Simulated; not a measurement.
# Be3Se2 at 10 levels of theory: results, times and hardware

Be3Se2 has 5 atoms, and is taken here as neutral and with spin multiplicity 1. A run at the CCSD(T)/def2-TZVPP level (153 basis functions) took 46 s, on 4 threads of an Arm Neoverse V1, building on an earlier run.

Neighbour distances: Be–Se 2.05 to 2.08 Å, Be–Be 2.07 to 2.27 Å. Single points, run with an electronic-structure code. Settings: no search from other starts. Hardware for each run: 4 threads of an Arm Neoverse V1.

| Method | Basis | Energy (hartree) | Correlation energy (hartree) | HOMO–LUMO gap (eV) | Dipole (D) | Wall time | Notes |
| --- | --- | --- | --- | --- | --- | --- | --- |
| BLYP-D4 | def2-TZVP (153 functions) | −4847.53203 | – | 2.32 | – | 2.1 s | started from an earlier run |
| PBE-D4 | def2-TZVP (153 functions) | −4846.66363 | – | 2.28 | – | 1.7 s | started from an earlier run |
| r²SCAN-D4 | def2-TZVP (153 functions) | −4847.42485 | – | 2.71 | 2.08 | 4.5 s | started from an earlier run; also forces |
| HF | 6-31G (81 functions) | −4842.99434 | – | 9.28 | – | 0.60 s |  |
| B3LYP-D4 | def2-TZVP (153 functions) | −4847.56393 | – | 3.70 | – | 2.6 s | started from an earlier run |
| PBE0-D4 | def2-TZVP (153 functions) | −4846.83464 | – | 4.01 | – | 2.6 s | started from an earlier run |
| ωB97M-V | def2-TZVP (153 functions) | −4847.18508 | – | 7.66 | – | 8.5 s | started from an earlier run |
| MP2 | def2-TZVP (153 functions) | −4844.45269 | −0.72117 | – | – | 2.1 s | 18 frozen orbitals; started from an earlier run |
| RPA@PBE | def2-TZVP (153 functions) | −4844.83408 | −1.15293 | – | – | 3.1 s | 18 frozen orbitals; started from an earlier run |
| CCSD(T) | def2-TZVPP (153 functions) | −4844.50612 | −0.77459 | – | – | 46 s | 18 frozen orbitals; started from an earlier run |

No ratio to PBE-D4/def2-TZVP is drawn for the higher levels, because of different settings or a start from an earlier run.

The CCSD(T)/def2-TZVPP run was launched with `dft run in.yaml --threads 4 --pin off --events-out ev --progress --plain --max-ram 3916MiB`.

Each time is the wall time of a single run on a host shared with other jobs, which makes it rough. The program was a development build of December 2026, and later builds may differ in speed. Results belong to these settings; their convergence is not shown here.
